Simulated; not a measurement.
# What PBE and r²SCAN cost for LiTlSe2

The system is a crystal of composition LiTlSe2. A run at the r²SCAN level (8 atoms, 6×4×4 k mesh) needed 36 s, on 2 threads of an Arm Neoverse V2. Every run below took under five minutes.

Cell: 8 atoms, space group Pmn2_1, edges of 4.321, 8.586 and 5.926 Å, angles of 90°, 27.48 Å³ per atom. Single points with forces and stress, run with an electronic-structure code. Settings: a 6×4×4 k mesh; no spin polarisation. Hardware for each run: 2 threads of an Arm Neoverse V2.

| Method | Basis | Gap (eV) | Pressure (GPa) | Largest force (eV/Å) | Wall time | Notes |
| --- | --- | --- | --- | --- | --- | --- |
| PBE | PAW, 420 eV | 0.41 | 1.3 | 0.242 | 20 s | also bands on a path |
| r²SCAN | PAW, 500 eV | 0.64 | 0.0 | 0.004 | 36 s |  |

No ratio is drawn from the two times, since the runs differ in settings.

Starting cell: 8 atoms, space group Pmn2_1, edges of 4.245, 7.195 and 6.980 Å, angles of 90°, 26.65 Å³ per atom. Relaxation of cell and atoms, run with an electronic-structure code. Settings: plane waves to 500 eV with PAW; a 6×4×4 k mesh; no spin polarisation. r²SCAN+rVV10 took 2.1 min on 4 threads of an Arm Neoverse V1. Result: relaxed volume 26.79 Å³/atom, gap 0.33 eV.

The r²SCAN run was launched with `dft run input.yaml --threads 2 --pin off --max-ram 3686MiB --backend cpu --events-out ev --progress --plain --runs-dir out`.

Times are wall-clock times, each measured once on a shared host, where other jobs can slow it. The program was a development build of December 2026, and later builds may differ in speed. Gaps are read on the k mesh, which can miss the band edges. Results belong to these settings; their convergence is not shown here.
